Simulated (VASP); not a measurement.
The cost of calculations on Cs3Rb3B

The system is a crystal of composition Cs3Rb3B. A run at the r²SCAN level (7 atoms, 6×6×6 k mesh) finished in 81 min in VASP, with 1 MPI rank on an AMD EPYC (Zen 5).

Cell: 7 atoms, space group R32, edges of 9.128 Å, angles of 61.9°, 80.08 Å³ per atom. Single points with forces, stress and fields on a grid, run with VASP 6.6.1. Settings: a 6×6×6 k mesh; no spin polarisation.

Method  Basis                          Gap (eV)  Pressure (GPa)  Largest force (eV/Å)  Wall time  Hardware
PBE     PAW (B, Cs_sv, Rb_sv), 520 eV  none      0.0             0.002                 29 min     1 MPI rank, Intel Xeon
r²SCAN  PAW (B, Cs_sv, Rb_sv), 550 eV  none      0.0             0.014                 81 min     1 MPI rank, AMD EPYC (Zen 5)

No ratio is drawn from the two times, since the runs differ in hardware and settings. The time of r²SCAN includes a first step with PBE, which took 16 min.

Each step of the r²SCAN run was launched with:
    mpirun -np 1 vasp_std > vasp.out

Each time is the wall time of a single run on a shared host, where other jobs can slow it. Results belong to these settings; their convergence is not shown here.
